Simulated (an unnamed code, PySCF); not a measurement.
# Timings for C4H7BrO: r²SCAN and more

C4H7BrO (SMILES BrC1CCOC1) has 13 atoms, and is taken here as neutral and with spin multiplicity 1. A TDDFT calculation at the PBE0/def2-SVPD level (200 basis functions) finished in PySCF.

Neighbour distances: C–Br 1.94 Å, C–O 1.40 to 1.42 Å, C–C 1.53 to 1.54 Å, C–H 1.09 to 1.10 Å. Single points, run with the unnamed code. Each one ran with 4 threads of an Arm Neoverse V1.

| Method | Basis | Energy (hartree) | Wall time | Notes |
| --- | --- | --- | --- | --- |
| r²SCAN-D4 | def2-SVP (137 functions) | −2805.37946 | 1.8 s | no search from other starts |
| HF | STO-3G (50 functions) | −2772.23535 | 0.20 s |  |

No cost ratio is given, since the runs differ in settings.

Another geometry was used too. Neighbour distances: C–Br 1.95 Å, C–O 1.40 to 1.41 Å, C–C 1.53 to 1.54 Å, C–H 1.09 to 1.10 Å. TDDFT calculation with polarisability, run with PySCF 2.14.0 (with in-house routines). Settings: def2-SVPD (200 functions); density fitting; PBE0 (6 singlets and 2 triplets). Result: lowest singlet excitation 6.02 eV, HOMO–LUMO gap 7.47 eV.

The r²SCAN-D4/def2-SVP run was launched with `dft run input.yaml --threads 4 --pin off --max-ram 7830MiB --events-out events.jsonl --progress --plain --runs-dir runs`.

Each time is the wall time of a single run on a host shared with other jobs, which makes it rough. The unnamed code was a development build of December 2026, and later builds may differ in speed. Unless noted, its times include a search for a lower state from other starts. The results hold for the settings shown, and need not be converged.
